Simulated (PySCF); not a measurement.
# How long does B3LYP take for C3H9GeP?

C3H9GeP (SMILES C=C[CH2][GeH2][PH2]) has 14 atoms, and is taken here as neutral and with spin multiplicity 1. An NMR calculation at the B3LYP/pcSseg-1 level (161 basis functions) took 18 s in PySCF, on 1 thread of an Arm Neoverse V2.

Neighbour distances include: Ge–P 2.33 Å, Ge–C 1.97 Å, C–C 1.34 to 1.49 Å, Ge–H 1.54 Å. NMR calculations, computed with PySCF 2.14.0 (with in-house routines). Settings: pcSseg-1 (161 functions); density fitting.
- LDA: 19 s on 1 thread of an Arm Neoverse V2; mean C shielding 80.3 ppm, mean H shielding 27.02 ppm, HOMO–LUMO gap 5.06 eV
- PBE: 24 s on 1 thread of an Arm Neoverse V2; mean C shielding 84.3 ppm, mean H shielding 27.55 ppm, HOMO–LUMO gap 5.13 eV
- B3LYP: 18 s on 1 thread of an Arm Neoverse V2; mean C shielding 82.8 ppm, mean H shielding 27.86 ppm, HOMO–LUMO gap 6.74 eV
- PBE0: 27 s on 1 thread of an Intel Xeon Platinum 8259CL (Cascade Lake); mean C shielding 88.6 ppm, mean H shielding 27.68 ppm, HOMO–LUMO gap 7.18 eV

With matching settings and hardware, B3LYP took about 0.75 times as long as PBE. A ratio under one can come from fewer iterations or a quieter host. No ratio to PBE is drawn for PBE0, since the runs differ in hardware.

Each time is the wall time of a single run on a shared host, where other jobs can slow it. Results belong to these settings; their convergence is not shown here.
